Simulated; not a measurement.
# What HF and r²SCAN cost for CH4NZn

CH4NZn has 7 atoms, and is taken here as neutral and with spin multiplicity 2. A run at the r²SCAN-D4/def2-SVP level (79 basis functions) took 5.4 s, on 1 thread of an Arm Neoverse V1. Every run below took under ten seconds.

Neighbour distances: C–N 1.42 Å, N–H 1.02 Å, C–H 1.07 Å. No bond of normal length joins CH4N and Zn, which come within 2.49 Å. Single points, run with an electronic-structure code. Settings: unrestricted. Hardware for each run: 1 thread of an Arm Neoverse V1.

| Method | Basis | Energy (hartree) | Wall time | Notes |
| --- | --- | --- | --- | --- |
| r²SCAN-D4 | def2-SVP (79 functions) | −1874.17549 | 5.4 s | no search from other starts |
| HF | STO-3G (32 functions) | −1850.83808 | 9.3 s |  |

No cost ratio is given, since the runs differ in settings. ⟨S²⟩ of the unrestricted determinant reaches 2.76, against 0.75 for a pure spin state.

The r²SCAN-D4/def2-SVP run was launched with `dft run input.yaml --threads 1 --pin off --max-ram 2610MiB --events-out events.jsonl --progress --plain --runs-dir runs`.

Times are wall-clock times, each measured once on a host shared with other jobs, which makes it rough. The program was a development build of December 2026, and later builds may differ in speed. Unless noted, its times include a search for a lower state from other starts. Results belong to these settings; their convergence is not shown here.
